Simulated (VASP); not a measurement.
# What PBE and r²SCAN cost for Ba3AlN3

The system is a crystal of composition Ba3AlN3. A run at the r²SCAN level (14 atoms, 4×4×5 k mesh) finished in 15 min in VASP, with 1 MPI rank on an Intel Xeon 6975P-C (Granite Rapids).

Cell: 14 atoms, space group P6_3/m, edges of 8.385, 8.385 and 5.610 Å, angles of 90°, 90° and 120°, 24.40 Å³ per atom. Single points with forces, stress and field gradients, computed with VASP 6.6.1. Settings: plane waves to 520 eV with PAW (Al, Ba_sv, N); a 4×4×5 k mesh; no spin polarisation. Each run used 1 MPI rank on an Intel Xeon 6975P-C (Granite Rapids).

| Method | Gap (eV) | Pressure (GPa) | Largest force (eV/Å) | Wall time |
| --- | --- | --- | --- | --- |
| PBE | 0.31 | 0.0 | 0.002 | 4.4 min |
| r²SCAN | 0.51 | −0.9 | 0.263 | 15 min |

No ratio is drawn from the two times, because of possibly different loads on the hosts. From PBE to r²SCAN the gap goes from 0.31 to 0.51 eV. The time of r²SCAN includes a first step with PBE, which took 3.9 min. A busy host probably lengthened the runs of PBE and r²SCAN.

Each step of the r²SCAN run was launched with `mpirun -np 1 vasp_std > vasp.out`.

Each time is the wall time of a single run on a shared host, where other jobs can slow it. Gaps are read on the k mesh, which can miss the band edges. The results hold for the settings shown, and need not be converged.
